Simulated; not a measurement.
# What PBE and CCSD(T) cost for C2H5AlO

C2H5AlO has 9 atoms, and is taken here as neutral and with spin multiplicity 1. A run at the CCSD(T)/def2-TZVPP level (205 basis functions) took 74 s, on 2 threads of an Arm Neoverse V1. Every run below took under five minutes.

Neighbour distances include: Al–O 2.16 Å, Al–C 2.01 Å, C–C 1.34 Å, O–H 0.96 Å. Single points, computed with an electronic-structure code. Settings: def2-TZVPP (205 functions). Hardware for each run: 2 threads of an Arm Neoverse V1.

| Method | Energy (hartree) | Correlation energy (hartree) | HOMO–LUMO gap (eV) | Wall time | Notes |
| --- | --- | --- | --- | --- | --- |
| PBE-D4 | −396.57479 | – | – | 2.5 s |  |
| r²SCAN-D4 | −396.77618 | – | – | 5.0 s |  |
| B3LYP-D4 | −396.93596 | – | – | 2.8 s |  |
| PBE0-D4 | −396.60422 | – | 3.92 | 3.0 s |  |
| ωB97M-V | −396.81590 | – | – | 10 s |  |
| CCSD(T) | −396.15848 | −0.70781 | – | 74 s | 8 frozen orbitals |

At the same numerical settings on the same kind of machine, r²SCAN-D4 took about 2.0 times as long as PBE-D4, ωB97M-V about 4.0 times and CCSD(T) about 29 times.

The CCSD(T) run was launched with `dft run in.yaml --threads 2 --pin off --events-out ev --progress --plain --max-ram 4352MiB`.

Each time is the wall time of a single run on a shared host, where other jobs can slow it. The program was a development build of December 2026, and later builds may differ in speed. Unless noted, its times include a search for a lower state from other starts. Results belong to these settings; their convergence is not shown here.
